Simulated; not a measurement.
# GeSO2: results and run times by method

GeSO2 (SMILES [O]1[S+]2[O][Ge-]12) has 4 atoms, and is taken here as neutral and with spin multiplicity 3, which need not be its ground state. A run at the PBE0/def2-TZVPD level (180 basis functions) finished in 1.7 min, on 1 thread of an AMD EPYC (Zen 3). Every run below took under five minutes.

Neighbour distances: Ge–S 2.65 Å, Ge–O 1.88 Å, S–O 1.67 Å. Single point, run with an electronic-structure code. Settings: def2-TZVPD (180 functions); unrestricted. PBE0 took 1.7 min on 1 thread of an AMD EPYC (Zen 3). Result: energy −2625.09390 hartree.

Another geometry was used too. Neighbour distances: Ge–S 2.59 Å, Ge–O 1.86 Å, S–O 1.65 Å. Single point, run with an electronic-structure code. Settings: def2-SVP (78 functions); unrestricted; no search from other starts. r²SCAN-D4 took 14 s on 1 thread of an AMD EPYC (Zen 3). Result: energy −2624.93814 hartree.

The PBE0/def2-TZVPD run was launched with `dft run input.yaml --threads 1 --pin off --max-ram 2610MiB --events-out events.jsonl --progress --plain --runs-dir runs`.

Each time is the wall time of a single run on a shared host, where other jobs can slow it. The program was a development build of December 2026, and later builds may differ in speed. Unless noted, its times include a search for a lower state from other starts. Results belong to these settings; their convergence is not shown here.
